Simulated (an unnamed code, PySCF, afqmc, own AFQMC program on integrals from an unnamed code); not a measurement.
# Timings for C2H5S: PBE, CCSD(T) and more

C2H5S has 8 atoms, and is taken here as neutral and with spin multiplicity 2. A run at the CCSD(T)/def2-QZVPP level (334 basis functions) needed 30 s in the unnamed code, on one NVIDIA H100 GPU and 1 thread of an AMD EPYC 7R13 (Zen 3).

Neighbour distances: C–S 1.71 to 1.80 Å, C–H 1.09 to 1.10 Å. Single points, computed with the unnamed code. Settings: unrestricted.

| Method | Basis | Energy (hartree) | Correlation energy (hartree) | Wall time | Hardware | Notes |
| --- | --- | --- | --- | --- | --- | --- |
| PBE | def2-TZVP (129 functions) | −477.11260 | – | 2.6 s | 1 thread, AMD EPYC 7R13 (Zen 3) |  |
| r²SCAN | def2-TZVP (129 functions) | −477.32048 | – | 4.8 s | 1 thread, AMD EPYC 7R13 (Zen 3) |  |
| B3LYP | def2-TZVP (129 functions) | −477.42024 | – | 3.3 s | 1 thread, AMD EPYC 7R13 (Zen 3) |  |
| PBE0 | def2-TZVP (129 functions) | −477.15835 | – | 3.2 s | 1 thread, AMD EPYC 7R13 (Zen 3) |  |
| ωB97M-V | def2-TZVP (129 functions) | −477.32022 | – | 11 s | 1 thread, AMD EPYC 7R13 (Zen 3) |  |
| B2PLYP | def2-TZVP (129 functions) | −477.18434 | – | 4.7 s | 1 thread, AMD EPYC 7R13 (Zen 3) | 7 frozen orbitals |
| CCSD(T) | def2-TZVPP (174 functions) | −476.74359 | −0.57093 | 7.0 s | 1 × NVIDIA H100 + 1 thread, AMD EPYC 7R13 (Zen 3) | 7 frozen orbitals |
| CCSD(T) | def2-QZVPP (334 functions) | −476.79275 | −0.60474 | 30 s | 1 × NVIDIA H100 + 1 thread, AMD EPYC 7R13 (Zen 3) | 7 frozen orbitals |

No ratio to PBE/def2-TZVP is drawn for the higher levels, because of different hardware or settings or searches for a lower state.

The geometry is the same as above. Single point, computed with afqmc (an in-house AFQMC program). Settings: def2-TZVP (129 functions); unrestricted; 19 correlated electrons; integrals made beforehand. AFQMC/HF (phaseless, with the HF trial state; statistical error 1.30 millihartree), on one NVIDIA H100 GPU and 2 threads of an AMD EPYC 7R13 (Zen 3). Result: energy −476.73090 hartree.

Another geometry was used too. Neighbour distances: C–S 1.69 to 1.79 Å, C–H 1.08 to 1.09 Å. Single point, run with PySCF 2.14.0. Settings: 6-31G (41 functions); unrestricted; sfX2C. CCSDT (7 frozen orbitals), on 1 thread of an Arm Neoverse V1. Result: energy −477.28717 hartree, correlation energy −0.26254 hartree.

Neighbour distances at the start: C–S 1.66 to 1.80 Å, C–H 1.03 to 1.15 Å. Geometry optimisations, computed with the unnamed code. Settings: unrestricted.

| Method | Basis | Energy (hartree) | Dipole (D) | Wall time | Hardware |
| --- | --- | --- | --- | --- | --- |
| r²SCAN-D4 | STO-3G (24 functions) | −471.93459 | 0.93 | 55 s | 1 thread, Intel Xeon at 2.5 GHz (Skylake/Cascade Lake) |
| PBE0 | def2-SVP (71 functions) | −476.92942 | 1.42 | 26 s | 1 × NVIDIA H100 + 1 thread, AMD EPYC 7R13 (Zen 3) |

No ratio is drawn from the two times, since the runs differ in hardware and settings.

The CCSD(T)/def2-QZVPP run was launched with `dft run in.yaml --threads 1 --pin off --events-out ev --progress --plain --max-ram 16896MiB --backend cuda --devices 0, --max-vram 18GiB`.

Times are wall-clock times, each measured once on a host shared with other jobs, which makes it rough. Other jobs may have used the GPU too. The times of the unnamed code are those of a development build of December 2026. Unless noted, its times include a search for a lower state from other starts. Results belong to these settings; their convergence is not shown here.
